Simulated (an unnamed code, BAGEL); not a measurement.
# Timings for C2H6Cu: HF and LC-ωPBE

C2H6Cu has 9 atoms, and is taken here as neutral and with spin multiplicity 4, which need not be its ground state. A run at the LC-ωPBE/aug-cc-pVDZ level (159 basis functions) needed 66 s in the unnamed code, on 4 threads of an Arm Neoverse V1. Every run below took under five minutes.

Neighbour distances: Cu–C 1.93 Å, C–H 1.10 Å. Single point, computed with the unnamed code. Settings: aug-cc-pVDZ (159 functions); unrestricted; density fitting. LC-ωPBE took 66 s on 4 threads of an Arm Neoverse V1. Result: energy −1719.86983 hartree.

Another geometry was used too. Neighbour distances: Cu–C 2.05 Å, C–H 1.10 Å. Single point, run with BAGEL 1.2.2. Settings: def2-SVP (89 functions); restricted open-shell; density fitting with qzvpp-jkfit. HF took 4.2 s on 1 thread of an Arm Neoverse V2. Result: energy −1717.62907 hartree.

The LC-ωPBE/aug-cc-pVDZ run was launched with `dft run in.yaml --threads 4 --pin off --events-out ev --progress --plain --max-ram 3916MiB`.

Times are wall-clock times, each measured once on a shared host, where other jobs can slow it. The times of the unnamed code are those of a development build of December 2026. Unless noted, its times include a search for a lower state from other starts. The results hold for the settings shown, and need not be converged.
